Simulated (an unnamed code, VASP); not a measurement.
# How long does HSE06 take for Ga9Al7P16?

The system is a periodic cell of composition Ga9Al7P16. A run at the HSE06 level (64 atoms, 1×1×1 k mesh) took 15 s in the unnamed code, on one NVIDIA GB200 GPU and 8 threads of an Arm Neoverse V2.

Cell: 64 atoms, space group P1, edges of 10.907 Å, angles of 90°, 20.28 Å³ per atom. Single point with forces, populations and analysis of states, computed with the unnamed code. Settings: plane waves to 420 eV with PAW; a 1×1×1 k mesh; no spin polarisation. HSE06 took 15 s on one NVIDIA GB200 GPU and 8 threads of an Arm Neoverse V2. Result: gap 2.26 eV, largest force 0.101 eV/Å.

The cell is the same as above. Single point with forces and stress, computed with VASP 6.6.1. Settings: plane waves to 520 eV with PAW (Al, Ga_d, P); a 1×1×1 shifted k mesh; no spin polarisation; symmetry off; PBEsol. Result: gap 1.94 eV, pressure 0.0 GPa, largest force 0.046 eV/Å.

The HSE06 run was launched with `dft run in.yaml --threads 8 --pin off --max-ram 118750MiB --runs-dir r --events-out ev --progress --plain --backend cuda --devices 0, --max-vram 170GiB`.

Each time is the wall time of a single run on a host shared with other jobs, which makes it rough. Other jobs may have used the GPU too. The times of the unnamed code are those of a development build of December 2026. Gaps are read on the k mesh, which can miss the band edges. The results hold for the settings shown, and need not be converged.
